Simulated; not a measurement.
# What PBE and r²SCAN cost for Mg2SnS3

The system is a crystal of composition Mg2SnS3. A run at the r²SCAN level (6 atoms, 12×12×4 k mesh) needed 41 s, on 1 thread of an Arm Neoverse V2. Every run below took under five minutes.

Cell: 6 atoms, space group P-6m2, edges of 3.773, 3.773 and 9.867 Å, angles of 90°, 90° and 120°, 20.27 Å³ per atom. Single points with forces and stress, run with an electronic-structure code. Settings: a 12×12×4 k mesh; no spin polarisation. Each run used 1 thread of an Arm Neoverse V2.
- PBE (plane waves to 420 eV with PAW; also bands on a path, DOS, Bader charges and populations): 2.3 min; no gap, pressure 0.0 GPa, largest force 0.007 eV/Å
- r²SCAN (plane waves to 500 eV with PAW): 41 s; gap 0.19 eV, pressure −1.1 GPa, largest force 0.013 eV/Å

No cost ratio is given, since the runs differ in settings.

The r²SCAN run was launched with `dft run input.yaml --threads 1 --pin off --max-ram 2560MiB --backend cpu --events-out ev --progress --plain --runs-dir out`.

Each time is the wall time of a single run on a shared host, where other jobs can slow it. The program was a development build of December 2026, and later builds may differ in speed. Gaps are read on the k mesh, which can miss the band edges. The results hold for the settings shown, and need not be converged.
